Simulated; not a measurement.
What PBE0 and B3LYP cost for SiH2Cl3

SiH2Cl3 has 6 atoms, and is taken here as neutral and with spin multiplicity 2. A geometry optimisation at the B3LYP-D4/def2-SVP level (82 basis functions) needed 13 s, on 2 threads of an Intel Xeon Platinum 8259CL (Cascade Lake). Every run below took under a minute.

Neighbour distances at the start: Si–Cl 2.08 Å, H–H 0.72 Å. No bond of normal length joins SiCl3 and H2, which come within 2.66 Å. Geometry optimisation, computed with an electronic-structure code. Settings: def2-SVP (82 functions); unrestricted. B3LYP-D4 took 13 s on 2 threads of an Intel Xeon Platinum 8259CL (Cascade Lake). Result: energy −1670.90812 hartree, dipole 0.73 D.

Neighbour distances at the start: Si–Cl 2.06 Å, H–H 0.70 Å. No bond of normal length joins H2 and SiCl3, which come within 2.72 Å. Geometry optimisation, run with an electronic-structure code. Settings: def2-SVP (82 functions); unrestricted. PBE0-D4 took 26 s on 2 threads of an Arm Neoverse V2. Result: energy −1670.26812 hartree, dipole 0.84 D.

The B3LYP-D4 run was launched with:
    dft run input.yaml --threads 2 --pin off --max-ram 3072MiB --backend cpu --events-out ev --progress --plain --runs-dir out

Each time is the wall time of a single run on a host shared with other jobs, which makes it rough. The times of the program are those of a development build of December 2026. Unless noted, its times include a search for a lower state from other starts. The results hold for the settings shown, and need not be converged.
